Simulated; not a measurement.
# Timings for SnCl3: PBE, CCSD(T) and more

SnCl3 has 4 atoms, and is taken here with a charge of −1 and with spin multiplicity 1. A run at the CCSD(T)/def2-TZVPPD level (209 basis functions) needed 66 s, on 4 threads of an Arm Neoverse V2, building on an earlier run.

Neighbour distances: Sn–Cl 2.54 Å. Single points, computed with an electronic-structure code. Settings: no search from other starts. Each one ran with 4 threads of an Arm Neoverse V2.

| Method | Basis | Energy (hartree) | Correlation energy (hartree) | HOMO–LUMO gap (eV) | Wall time | Notes |
| --- | --- | --- | --- | --- | --- | --- |
| PBE-D4 | def2-TZVPD (194 functions) | −1594.65860 | – | 4.19 | 1.4 s | core potential; started from an earlier run |
| revPBE-D4 | def2-TZVPD (194 functions) | −1595.02086 | – | 4.20 | 1.4 s | core potential; started from an earlier run |
| B97M-V | def2-TZVPD (194 functions) | −1594.85619 | – | 4.50 | 4.9 s | core potential; started from an earlier run |
| r²SCAN-D4 | def2-TZVPD (194 functions) | −1595.20658 | – | 4.76 | 3.2 s | core potential; started from an earlier run; also forces |
| HF | STO-3G (54 functions) | −7327.20909 | – | 12.59 | 0.25 s |  |
| BHLYP-D4 | def2-TZVPD (194 functions) | −1595.15265 | – | 7.29 | 2.4 s | core potential; started from an earlier run |
| LC-ωPBE | def2-TZVPD (194 functions) | −1594.85570 | – | 9.56 | 1.8 s | core potential; started from an earlier run |
| PBE0-D4 | def2-TZVPD (194 functions) | −1594.76961 | – | 5.82 | 2.3 s | core potential; started from an earlier run |
| B2PLYP | def2-TZVPD (194 functions) | −1594.61742 | – | – | 3.6 s | 19 frozen orbitals; core potential; started from an earlier run |
| MP2 | def2-TZVPD (194 functions) | −1593.02118 | −0.88206 | – | 1.8 s | 19 frozen orbitals; core potential; started from an earlier run |
| RPA@PBE | def2-TZVPD (194 functions) | −1593.44104 | −1.35900 | – | 3.0 s | 19 frozen orbitals; core potential; started from an earlier run |
| CCSD(T) | def2-TZVPPD (209 functions) | −1593.10324 | −0.96407 | – | 66 s | 19 frozen orbitals; core potential; started from an earlier run |

No ratio to PBE-D4/def2-TZVPD is drawn for the higher levels, because of different settings or a start from an earlier run.

Neighbour distances at the start: Sn–Cl 2.54 Å. Geometry optimisations, run with an electronic-structure code. Settings: core potential.

| Method | Basis | Energy (hartree) | Wall time | Hardware |
| --- | --- | --- | --- | --- |
| LDA | def2-SVPD (113 functions) | −1589.95770 | 6.9 s | 2 threads, Arm Neoverse V1 |
| r²SCAN-D4 | def2-TZVPPD (209 functions) | −1595.20860 | 25 s | 4 threads, Arm Neoverse V1 |
| B3LYP-D4 | def2-TZVPPD (209 functions) | −1595.34712 | 21 s | 4 threads, Arm Neoverse V1 |

No ratio to LDA/def2-SVPD is drawn for r²SCAN-D4/def2-TZVPPD or B3LYP-D4/def2-TZVPPD, since the runs differ in hardware and settings.

The CCSD(T)/def2-TZVPPD run was launched with `dft run in.yaml --threads 4 --pin off --events-out ev --progress --plain --max-ram 3916MiB`.

Times are wall-clock times, each measured once on a shared host, where other jobs can slow it. The program was a development build of December 2026, and later builds may differ in speed. Unless noted, its times include a search for a lower state from other starts. Results belong to these settings; their convergence is not shown here.
